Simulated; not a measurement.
# The cost of calculations on C2H5Ge

C2H5Ge (SMILES [CH2]=[Ge-][CH3]) has 8 atoms, and is taken here with a charge of −1 and with spin multiplicity 1. A run at the CCSD(T)/def2-SVPD level (118 basis functions) took 14 s, on 2 threads of an Arm Neoverse V1.

Neighbour distances: Ge–C 1.84 to 2.06 Å, C–H 1.10 Å. Single points, computed with an electronic-structure code. Each run used 2 threads of an Arm Neoverse V1.

| Method | Basis | Energy (hartree) | Correlation energy (hartree) | HOMO–LUMO gap (eV) | Wall time | Notes |
| --- | --- | --- | --- | --- | --- | --- |
| PBE0 | def2-TZVPD (173 functions) | −2155.86726 | – | 4.63 | 3.9 s | also forces |
| MP2 | def2-TZVPPD (213 functions) | −2154.61058 | −0.62195 | – | 4.8 s | 11 frozen orbitals |
| CCSD(T) | def2-SVPD (118 functions) | −2154.23579 | −0.59838 | – | 14 s | 11 frozen orbitals |

No ratio to PBE0/def2-TZVPD is drawn for MP2/def2-TZVPPD or CCSD(T)/def2-SVPD, since the runs differ in settings.

Another geometry was used too. Neighbour distances: Ge–C 1.83 to 2.09 Å, C–H 1.09 to 1.10 Å. Single point, computed with an electronic-structure code. Settings: def2-SVPD (118 functions); no search from other starts. r²SCAN-D4 took 2.1 s on 2 threads of an Arm Neoverse V1. Result: energy −2155.82668 hartree.

The CCSD(T)/def2-SVPD run was launched with `dft run input.yaml --threads 2 --pin off --max-ram 4350MiB --events-out events.jsonl --progress --plain --runs-dir runs`.

Each time is the wall time of a single run on a shared host, where other jobs can slow it. The program was a development build of December 2026, and later builds may differ in speed. Unless noted, its times include a search for a lower state from other starts. Results belong to these settings; their convergence is not shown here.
